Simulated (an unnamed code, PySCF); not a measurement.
# How long does CCSD(T) take for C5H8Cl2Si?

C5H8Cl2Si (SMILES ClC1=C[SiH2]CC(Cl)C1) has 16 atoms, and is taken here as neutral and with spin multiplicity 1. A run at the CCSD(T)/def2-SVP level (164 basis functions) took 59 s in the unnamed code, on 4 threads of an Arm Neoverse V1.

Neighbour distances include: C–Cl 1.76 to 1.83 Å, Si–C 1.87 to 1.89 Å, C–C 1.35 to 1.53 Å, Si–H 1.49 to 1.50 Å. Single points, run with the unnamed code. Each one ran with 4 threads of an Arm Neoverse V1.
- MP2 (def2-TZVPP, 393 functions; 20 frozen orbitals): 20 s; energy −1403.35687 hartree, correlation energy −1.32529 hartree
- CCSD(T) (def2-SVP, 164 functions; 20 frozen orbitals): 59 s; energy −1402.56444 hartree, correlation energy −1.16514 hartree

No cost ratio is given, since the runs differ in settings.

Another geometry was used too. Neighbour distances include: C–Cl 1.75 to 1.79 Å, Si–C 1.88 to 1.90 Å, C–C 1.32 to 1.52 Å, Si–H 1.46 to 1.47 Å. NMR calculation with field gradients, run with PySCF 2.14.0 (with in-house routines). Settings: pcSseg-1 (197 functions); density fitting; PBE0. Result: mean C shielding 104.9 ppm, mean H shielding 28.25 ppm, HOMO–LUMO gap 6.88 eV.

Another geometry was used too. Neighbour distances include: C–Cl 1.74 to 1.80 Å, Si–C 1.88 to 1.91 Å, C–C 1.33 to 1.52 Å, Si–H 1.46 to 1.47 Å. Single point, run with the unnamed code. Settings: def2-SVP (164 functions); no search from other starts. r²SCAN-D4 took 3.6 s on 4 threads of an Arm Neoverse V1. Result: energy −1404.51908 hartree.

The CCSD(T)/def2-SVP run was launched with `dft run input.yaml --threads 4 --pin off --max-ram 7830MiB --events-out events.jsonl --progress --plain --runs-dir runs`.

Each time is the wall time of a single run on a shared host, where other jobs can slow it. The unnamed code was a development build of December 2026, and later builds may differ in speed. Unless noted, its times include a search for a lower state from other starts. Results belong to these settings; their convergence is not shown here.
